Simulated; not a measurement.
# Zn36H2O37 at 4 levels of theory: results, times and hardware

The system is a slab of composition Zn36H2O37. A run at the HSE06-D3(BJ) level (75 atoms, 1×1×1 k mesh) needed 3.2 min, on 8 threads of an Intel Xeon Platinum 8259CL (Cascade Lake).

Cell: 75 atoms, edges of 9.750, 10.414 and 22.067 Å, angles of 90°. Single points, computed with an electronic-structure code. Settings: a 1×1×1 k mesh; no spin polarisation.
- LDA (plane waves to 420 eV with PAW; also forces): 9.5 s on 8 threads of an Intel Xeon Platinum 8259CL (Cascade Lake); gap 0.68 eV, largest force 2.142 eV/Å
- PBE (plane waves to 420 eV with PAW; also forces): 15 s on 8 threads of an Intel Xeon Platinum 8259CL (Cascade Lake); gap 0.72 eV, largest force 1.566 eV/Å
- r²SCAN (plane waves to 500 eV with PAW; also forces): 44 s on 8 threads of an Intel Xeon Platinum 8259CL (Cascade Lake); gap 1.07 eV, largest force 1.894 eV/Å
- HSE06-D3(BJ) (plane waves to 420 eV with PAW): 3.2 min on 8 threads of an Intel Xeon Platinum 8259CL (Cascade Lake); gap 2.23 eV
- HSE06-D3(BJ) (plane waves to 420 eV with PAW): 9.7 s on one NVIDIA H100 GPU and 4 threads of an AMD EPYC 7R13 (Zen 3); gap 2.23 eV

No ratio to PBE is drawn for r²SCAN, HSE06-D3(BJ) (CPU) or HSE06-D3(BJ) (GPU), since the runs differ in hardware or settings. From PBE to HSE06-D3(BJ) (CPU) the gap goes from 0.72 to 2.23 eV. The forces show that the atoms are well away from equilibrium.

The HSE06-D3(BJ) (CPU) run was launched with `dft run input.yaml --threads 8 --pin off --max-ram 15360MiB --backend cpu --events-out ev --progress --plain --runs-dir out`.

Times are wall-clock times, each measured once on a host shared with other jobs, which makes it rough. Other jobs may have used the GPU too. The program was a development build of December 2026, and later builds may differ in speed. Gaps lie between the cell's highest filled and lowest empty level on the k mesh. Results belong to these settings; their convergence is not shown here.
